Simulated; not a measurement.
CH7FSSi2: results and run times by method

CH7FSSi2 (SMILES CS[SiH](F)[SiH3]) has 12 atoms, and is taken here as neutral and with spin multiplicity 1. A run at the CCSD(T)/def2-TZVPP level (286 basis functions) took 2.3 min, on 4 threads of an Intel Xeon Platinum 8488C (Sapphire Rapids).

Neighbour distances include: Si–S 2.11 Å, Si–Si 2.34 Å, Si–F 1.61 Å, C–S 1.82 Å. Single points, run with an electronic-structure code. Each run used 4 threads of an Intel Xeon Platinum 8488C (Sapphire Rapids).

Method     Basis                       Energy (hartree)  Correlation energy (hartree)  HOMO–LUMO gap (eV)  Dipole (D)  Wall time  Notes
PBE-D4     def2-TZVPP (286 functions)  −1118.89502       –                             4.89                1.49        3.8 s      also forces
r²SCAN-D4  def2-TZVPP (286 functions)  −1119.37159       –                             5.42                1.53        5.5 s      also forces
PBE0-D4    def2-TZVPP (286 functions)  −1118.99456       –                             6.96                –           8.0 s
ωB97M-V    def2-TZVPP (286 functions)  −1119.39155       –                             10.96               1.47        9.5 s      also forces
ωB97X-V    def2-TZVPP (286 functions)  −1119.32046       –                             11.39               –           13 s
B2PLYP     def2-TZVPP (286 functions)  −1119.05190       –                             –                   –           6.0 s      17 frozen orbitals
MP2        def2-QZVPP (534 functions)  −1117.91932       −0.92056                      –                   –           42 s       17 frozen orbitals
CCSD(T)    def2-TZVPP (286 functions)  −1117.90893       −0.94632                      –                   –           2.3 min    17 frozen orbitals

On like hardware and at like settings, r²SCAN-D4/def2-TZVPP took about 1.4 times as long as PBE-D4/def2-TZVPP, and ωB97M-V/def2-TZVPP about 2.5 times. No ratio to PBE-D4/def2-TZVPP is drawn for the other higher levels, since the runs differ in settings.

The CCSD(T)/def2-TZVPP run was launched with:
    dft run in.yaml --threads 4 --pin off --events-out ev --progress --plain --max-ram 10444MiB

Each time is the wall time of a single run on a shared host, where other jobs can slow it. The program was a development build of December 2026, and later builds may differ in speed. Unless noted, its times include a search for a lower state from other starts. The results hold for the settings shown, and need not be converged.
